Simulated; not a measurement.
# Timings for CH3AlGe: HF and r²SCAN

CH3AlGe has 6 atoms, and is taken here with a charge of −1 and with spin multiplicity 2. A run at the r²SCAN-D4/def2-SVPD level (106 basis functions) needed 3.6 s, on 2 threads of an Arm Neoverse V2. Every run below took under ten seconds.

Neighbour distances: Ge–C 1.83 Å, Al–C 1.88 Å, Al–H 1.61 Å. No bond of normal length joins CH2AlGe and H, which come within 1.94 Å. Single points, computed with an electronic-structure code. Settings: unrestricted. Each one ran with 2 threads of an Arm Neoverse V2.
- r²SCAN-D4 (def2-SVPD, 106 functions; no search from other starts): 3.6 s; energy −2358.83257 hartree
- HF (STO-3G, 35 functions): 0.42 s; energy −2329.57593 hartree

No ratio is drawn from the two times, since the runs differ in settings. ⟨S²⟩ of the unrestricted determinant reaches 1.51, against 0.75 for a pure spin state.

The r²SCAN-D4/def2-SVPD run was launched with `dft run input.yaml --threads 2 --pin off --max-ram 4350MiB --events-out events.jsonl --progress --plain --runs-dir runs`.

Each time is the wall time of a single run on a shared host, where other jobs can slow it. The times of the program are those of a development build of December 2026. Unless noted, its times include a search for a lower state from other starts. The results hold for the settings shown, and need not be converged.
